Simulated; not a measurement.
# SrHg2Pb at 2 levels of theory: results, times and hardware

The system is a crystal of composition SrHg2Pb. A relaxation of cell and atoms at the r²SCAN level (4 atoms, 10×10×10 k mesh) finished in 50 s, on 1 thread of an Intel Xeon Platinum 8488C (Sapphire Rapids).

Starting cell: 4 atoms, space group Fm-3m, edges of 5.427 Å, angles of 60°, 28.26 Å³ per atom. Relaxations of cell and atoms, computed with an electronic-structure code. Settings: a 10×10×10 k mesh; no spin polarisation.

| Method | Basis | Relaxed volume (Å³/atom) | Gap (eV) | Wall time | Hardware |
| --- | --- | --- | --- | --- | --- |
| PBE | PAW, 420 eV | 29.11 | none | 33 s | 1 thread, Arm Neoverse V2 |
| r²SCAN | PAW, 500 eV | 28.13 | none | 50 s | 1 thread, Intel Xeon Platinum 8488C (Sapphire Rapids) |

No ratio is drawn from the two times, since the runs differ in hardware and settings.

The r²SCAN run was launched with `dft run input.yaml --threads 1 --pin off --max-ram 2560MiB --backend cpu --events-out ev --progress --plain --runs-dir out`.

Times are wall-clock times, each measured once on a shared host, where other jobs can slow it. The times of the program are those of a development build of December 2026. The results hold for the settings shown, and need not be converged.
